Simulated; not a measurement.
# What PBE and CCSD(T) cost for CH2BTe

CH2BTe (SMILES B=[C+][TeH]) has 5 atoms, and is taken here with a charge of +1 and with spin multiplicity 1. A run at the CCSD(T)/def2-TZVPP level (140 basis functions) took 27 s, on 2 threads of an Intel Xeon Platinum 8259CL (Cascade Lake).

Neighbour distances: C–Te 1.89 Å, B–C 1.39 Å, Te–H 1.68 Å, B–H 1.17 Å. Single points, run with an electronic-structure code. Settings: def2-TZVPP (140 functions); core potential. Each run used 2 threads of an Intel Xeon Platinum 8259CL (Cascade Lake).

| Method | Energy (hartree) | Correlation energy (hartree) | HOMO–LUMO gap (eV) | Wall time | Notes |
| --- | --- | --- | --- | --- | --- |
| PBE-D4 | −331.69079 | – | – | 2.0 s |  |
| r²SCAN-D4 | −331.84664 | – | – | 3.9 s |  |
| B3LYP-D4 | −331.88743 | – | – | 2.3 s |  |
| PBE0-D4 | −331.70759 | – | 2.74 | 2.2 s |  |
| ωB97M-V | −331.72172 | – | – | 6.0 s |  |
| CCSD(T) | −331.05233 | −0.71130 | – | 27 s | 6 frozen orbitals |

At the same numerical settings on the same kind of machine, r²SCAN-D4 took about 1.9 times as long as PBE-D4, ωB97M-V about 3.0 times and CCSD(T) about 13 times.

The CCSD(T) run was launched with `dft run in.yaml --threads 2 --pin off --events-out ev --progress --plain --max-ram 4352MiB`.

Each time is the wall time of a single run on a shared host, where other jobs can slow it. The program was a development build of December 2026, and later builds may differ in speed. Unless noted, its times include a search for a lower state from other starts. Results belong to these settings; their convergence is not shown here.
